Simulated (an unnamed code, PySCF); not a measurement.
# What PBE and CCSD(T) cost for C2H9OPSi

C2H9OPSi (SMILES CO[SiH](C)P) has 14 atoms, and is taken here as neutral and with spin multiplicity 1. A run at the CCSD(T)/def2-TZVPP level (303 basis functions) took 13 min in the unnamed code, on 4 threads of an Arm Neoverse V2.

Neighbour distances include: Si–P 2.26 Å, Si–O 1.65 Å, Si–C 1.86 Å, C–O 1.41 Å. Single points, run with the unnamed code. Each run used 4 threads of an Arm Neoverse V2.

| Method | Basis | Energy (hartree) | Correlation energy (hartree) | HOMO–LUMO gap (eV) | Dipole (D) | Wall time | Notes |
| --- | --- | --- | --- | --- | --- | --- | --- |
| LDA | def2-TZVPP (303 functions) | −784.08183 | – | 5.56 | – | 1.6 s |  |
| BLYP-D4 | def2-TZVPP (303 functions) | −787.77977 | – | 5.57 | – | 2.5 s |  |
| B97M-V | def2-TZVPP (303 functions) | −787.65163 | – | 6.10 | – | 12 s |  |
| r²SCAN-D4 | def2-TZVPP (303 functions) | −787.69292 | – | 6.16 | 0.94 | 6.0 s | also forces |
| HSE06-D4 | def2-TZVPP (303 functions) | −787.38338 | – | 6.89 | – | 4.2 s |  |
| PBE0-D4 | def2-TZVPP (303 functions) | −787.40648 | – | 7.67 | – | 3.8 s |  |
| r²SCANh-D4 | def2-TZVPP (303 functions) | −787.68267 | – | 6.91 | – | 6.5 s |  |
| PBE-QIDH | def2-TZVPP (303 functions) | −787.20664 | – | – | – | 7.5 s | 13 frozen orbitals |
| MP2 | ANO-RCC-VTZP (284 functions) | −788.04056 | −0.87739 | – | – | 3.0 s | 13 frozen orbitals; density fitting |
| RPA@PBE | def2-TZVPP (303 functions) | −787.07802 | −1.49430 | – | – | 7.0 s | 13 frozen orbitals |
| CCSD(T) | def2-TZVPP (303 functions) | −786.61881 | −0.97091 | – | – | 13 min | 13 frozen orbitals |

At the same numerical settings on the same kind of machine, PBE-QIDH/def2-TZVPP took about 4.8 times as long as LDA/def2-TZVPP, RPA@PBE/def2-TZVPP about 4.5 times and CCSD(T)/def2-TZVPP about 510 times. No ratio to LDA/def2-TZVPP is drawn for r²SCAN-D4/def2-TZVPP or MP2/ANO-RCC-VTZP, since the runs differ in settings.

Another geometry was used too. Neighbour distances include: Si–P 2.27 Å, Si–O 1.67 Å, Si–C 1.86 Å, C–O 1.40 Å. NMR calculations, computed with PySCF 2.14.0 (with in-house routines). Settings: pcSseg-1 (144 functions); density fitting. Each one ran with 1 thread of an Arm Neoverse V2.

| Method | Mean C shielding (ppm) | Mean H shielding (ppm) | HOMO–LUMO gap (eV) |
| --- | --- | --- | --- |
| PBE | 152.3 | 28.87 | 5.65 |
| PBE0 | 157.7 | 29.02 | 7.73 |

The CCSD(T)/def2-TZVPP run was launched with `dft run in.yaml --threads 4 --pin off --events-out ev --progress --plain --max-ram 10444MiB`.

Times are wall-clock times, each measured once on a host shared with other jobs, which makes it rough. The times of the unnamed code are those of a development build of December 2026. Unless noted, its times include a search for a lower state from other starts. The results hold for the settings shown, and need not be converged.
